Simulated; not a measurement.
AlNH3S at 7 levels of theory: results, times and hardware

AlNH3S (SMILES [NH2][AlH][S-]) has 6 atoms, and is taken here with a charge of −1 and with spin multiplicity 1. A run at the CCSD(T)/def2-TZVPPD level (187 basis functions) finished in 24 s, on 2 threads of an Arm Neoverse V2. Every run below took under a minute.

Neighbour distances: Al–S 2.09 Å, Al–N 1.81 Å, Al–H 1.62 Å, N–H 1.01 Å. Single points, computed with an electronic-structure code. Settings: def2-TZVPPD (187 functions). Each one ran with 2 threads of an Arm Neoverse V2.

Method     Energy (hartree)  Correlation energy (hartree)  HOMO–LUMO gap (eV)  Wall time  Notes
PBE-D4     −696.98684        –                             –                   1.9 s
r²SCAN-D4  −697.27758        –                             –                   3.8 s
B3LYP-D4   −697.41438        –                             –                   2.6 s
PBE0-D4    −697.04386        –                             4.35                2.4 s
ωB97M-V    −697.29957        –                             –                   8.5 s
CCSD(T)    −696.34704        −0.53762                      –                   24 s       11 frozen orbitals

At the same numerical settings on the same kind of machine, r²SCAN-D4 took about 2.0 times as long as PBE-D4, ωB97M-V about 4.5 times and CCSD(T) about 13 times.

Neighbour distances at the start: Al–S 2.10 Å, Al–N 1.82 Å, Al–H 1.59 Å, N–H 1.01 Å. Geometry optimisations, computed with an electronic-structure code.

Method   Basis                       Energy (hartree)  Wall time  Hardware                    Notes
r²SCAN   6-31G* (59 functions)       −697.17816        10 s       1 thread, Arm Neoverse V1   no search from other starts
PBE0-D4  def2-TZVPD (153 functions)  −697.04210        17 s       2 threads, Arm Neoverse V2

No ratio is drawn from the two times, since the runs differ in hardware and settings.

The CCSD(T)/def2-TZVPPD run was launched with:
    dft run in.yaml --threads 2 --pin off --events-out ev --progress --plain --max-ram 4352MiB

Times are wall-clock times, each measured once on a shared host, where other jobs can slow it. The times of the program are those of a development build of December 2026. Unless noted, its times include a search for a lower state from other starts. Results belong to these settings; their convergence is not shown here.
